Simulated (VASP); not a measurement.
# ThRu at 3 levels of theory: results, times and hardware

The system is a crystal of composition ThRu. A run at the r²SCAN level (2 atoms, 10×10×10 k mesh) took 4.6 min in VASP, with 1 MPI rank on an AMD EPYC (Zen 5). Every run below took under five minutes.

Cell: 2 atoms, space group Pm-3m, edges of 3.553 Å, angles of 90°, 22.43 Å³ per atom. Single points, run with VASP 6.6.1. Settings: a 10×10×10 k mesh; no spin polarisation. Each run used 1 MPI rank on an AMD EPYC (Zen 5).

| Method | Basis | Gap (eV) | Pressure (GPa) | Wall time |
| --- | --- | --- | --- | --- |
| PBE | PAW (Ru_pv, Th), 500 eV | none | 0.2 | 44 s |
| PBEsol | PAW (Ru_pv, Th), 500 eV | none | −5.0 | 41 s |
| r²SCAN | PAW (Ru_pv, Th), 800 eV | none | −0.5 | 4.6 min |

No ratio to PBE is drawn for r²SCAN, since the runs differ in settings. The time of r²SCAN includes a first step with PBE, which took 51 s.

Each step of the r²SCAN run was launched with `mpirun -np 1 vasp_std > vasp.out`.

Times are wall-clock times, each measured once on a shared host, where other jobs can slow it. The results hold for the settings shown, and need not be converged.
